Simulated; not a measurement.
# Timings for CuPH4O: PBE, CCSD(T) and more

CuPH4O has 7 atoms, and is taken here with a charge of +1 and with spin multiplicity 2. A run at the CCSD(T)/def2-TZVPP level (193 basis functions) finished in 4.7 min, on 4 threads of an Intel Xeon at 2.6 GHz, building on an earlier run. Every run below took under five minutes.

Neighbour distances: Cu–P 2.15 Å, Cu–O 1.80 Å, P–H 1.41 Å, O–H 0.96 Å. Single points, computed with an electronic-structure code. Settings: unrestricted; no search from other starts; started from an earlier run. Hardware for each run: 4 threads of an Intel Xeon at 2.6 GHz.

| Method | Basis | Energy (hartree) | Correlation energy (hartree) | Wall time | Notes |
| --- | --- | --- | --- | --- | --- |
| PBE-D4 | def2-TZVP (137 functions) | −2058.79020 | – | 2.0 s |  |
| r²SCAN-D4 | def2-TZVP (137 functions) | −2059.19720 | – | 3.2 s |  |
| PBE0-D4 | def2-TZVP (137 functions) | −2058.80924 | – | 4.8 s |  |
| CCSD(T) | def2-TZVPP (193 functions) | −2057.54603 | −0.88817 | 4.7 min | 15 frozen orbitals |

No ratio to PBE-D4/def2-TZVP is drawn for r²SCAN-D4/def2-TZVP, PBE0-D4/def2-TZVP or CCSD(T)/def2-TZVPP, because of different settings or a start from an earlier run.

The CCSD(T)/def2-TZVPP run was launched with `dft run in.yaml --threads 4 --pin off --events-out ev --progress --plain --max-ram 3916MiB`.

Times are wall-clock times, each measured once on a shared host, where other jobs can slow it. The program was a development build of December 2026, and later builds may differ in speed. The results hold for the settings shown, and need not be converged.
